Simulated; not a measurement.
# The cost of calculations on AlN2H6

AlN2H6 has 9 atoms, and is taken here as neutral and with spin multiplicity 2. A geometry optimisation at the B3LYP-D4/6-31G* level (61 basis functions) needed 91 s, on 1 thread of an Arm Neoverse V1. Every run below took under five minutes.

Neighbour distances at the start: Al–N 1.78 Å, Al–H 1.57 to 1.58 Å, N–H 1.01 to 1.03 Å. No bond of normal length joins AlNH4 and NH2, which come within 2.26 Å. Geometry optimisation, computed with an electronic-structure code. Settings: 6-31G* (61 functions); unrestricted. B3LYP-D4 took 91 s on 1 thread of an Arm Neoverse V1. Result: energy −355.53210 hartree, dipole 2.48 D.

Neighbour distances at the start: Al–N 1.78 Å, Al–H 1.57 to 1.59 Å, N–H 1.01 to 1.03 Å. No bond of normal length joins AlNH4 and NH2, which come within 2.26 Å. Geometry optimisation, run with an electronic-structure code. Settings: 6-31G* (61 functions); unrestricted. PBE0-D4 took 20 s on 1 thread of an AMD EPYC 9R45 (Zen 5). Result: energy −355.20552 hartree, dipole 3.47 D.

The B3LYP-D4 run was launched with `dft run input.yaml --threads 1 --pin off --max-ram 2048MiB --backend cpu --events-out ev --progress --plain --runs-dir out`.

Each time is the wall time of a single run on a host shared with other jobs, which makes it rough. The times of the program are those of a development build of December 2026. Unless noted, its times include a search for a lower state from other starts. The results hold for the settings shown, and need not be converged.
